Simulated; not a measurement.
# The cost of calculations on HgTl2GeSe4

The system is a crystal of composition HgTl2GeSe4. A relaxation of cell and atoms at the r²SCAN level (8 atoms, 8×8×8 k mesh) finished in 3.5 min, on 4 threads of an Intel Xeon Platinum 8259CL (Cascade Lake).

Starting cell: 8 atoms, space group I-42m, edges of 6.752 Å, angles of 105.3°, 105.3° and 118.3°, 29.09 Å³ per atom. Relaxations of cell and atoms, run with an electronic-structure code. Settings: an 8×8×8 k mesh; no spin polarisation. Each one ran with 4 threads of an Intel Xeon Platinum 8259CL (Cascade Lake).

| Method | Basis | Relaxed volume (Å³/atom) | Gap (eV) | Wall time |
| --- | --- | --- | --- | --- |
| PBE-D3(BJ) | PAW, 420 eV | 26.95 | 0.48 | 2.2 min |
| PBEsol | PAW, 420 eV | 26.41 | 0.40 | 2.1 min |
| r²SCAN | PAW, 500 eV | 28.06 | 1.10 | 3.5 min |

No ratio to PBE-D3(BJ) is drawn for r²SCAN, since the runs differ in settings.

The r²SCAN run was launched with `dft run input.yaml --threads 4 --pin off --max-ram 10240MiB --backend cpu --events-out ev --progress --plain --runs-dir out`.

Times are wall-clock times, each measured once on a host shared with other jobs, which makes it rough. The program was a development build of December 2026, and later builds may differ in speed. Gaps are read on the k mesh, which can miss the band edges. Results belong to these settings; their convergence is not shown here.
